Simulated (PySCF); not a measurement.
# Timings for C5H5O2: B3LYP and PBE0

C5H5O2 (SMILES O=C([O-])C=C1CC1) has 12 atoms, and is taken here with a charge of −1 and with spin multiplicity 1. A TDDFT calculation at the PBE0/def2-SVPD level (186 basis functions) finished in 21 s in PySCF, on 1 thread of an Arm Neoverse V1. Every run below took under a minute.

Neighbour distances: C–O 1.24 Å, C–C 1.31 to 1.56 Å, C–H 1.08 to 1.09 Å. TDDFT calculations with polarisability, computed with PySCF 2.14.0 (with in-house routines). Settings: density fitting. Hardware for each run: 1 thread of an Arm Neoverse V1.
- B3LYP (6-31G-J, 104 functions; 3 singlets and 5 triplets): 8.3 s; lowest singlet excitation 3.59 eV, HOMO–LUMO gap 4.71 eV
- PBE0 (def2-SVPD, 186 functions; 6 singlets and 2 triplets): 21 s; lowest singlet excitation 4.02 eV, HOMO–LUMO gap 5.40 eV

No ratio is drawn from the two times, since the runs differ in settings.

Times are wall-clock times, each measured once on a shared host, where other jobs can slow it. Results belong to these settings; their convergence is not shown here.
